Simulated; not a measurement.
# ZrMo17S36 at 2 levels of theory: results, times and hardware

The system is a supercell of composition ZrMo17S36. A run at the r²SCAN level (54 atoms, 3×3×2 k mesh) finished in 1.9 min, on 4 threads of an Intel Xeon 6975P-C (Granite Rapids). Every run below took under five minutes.

Starting cell: 54 atoms, edges of 9.507, 9.507 and 12.324 Å, angles of 90°, 90° and 120°, 17.86 Å³ per atom. Relaxation of the atoms, run with an electronic-structure code. Further output: populations, fields on a grid and field gradients. Settings: plane waves to 420 eV with PAW; a 3×3×2 k mesh; no spin polarisation. PBE took 2.6 min on 4 threads of an Intel Xeon 6975P-C (Granite Rapids). Result: no gap.

Cell: 54 atoms, edges of 9.507, 9.507 and 12.324 Å, angles of 90°, 90° and 120°, 17.86 Å³ per atom. Its atoms' positions may differ from those above. Single point with forces, stress, populations and field gradients, run with an electronic-structure code. Settings: plane waves to 500 eV with PAW; a 3×3×2 k mesh; no spin polarisation. r²SCAN took 1.9 min on 4 threads of an Intel Xeon 6975P-C (Granite Rapids). Result: no gap, pressure 2.6 GPa, largest force 0.193 eV/Å.

The r²SCAN run was launched with `dft run input.yaml --threads 4 --pin off --max-ram 8192MiB --backend cpu --events-out ev --progress --plain --runs-dir out`.

Each time is the wall time of a single run on a shared host, where other jobs can slow it. The times of the program are those of a development build of December 2026. The results hold for the settings shown, and need not be converged.
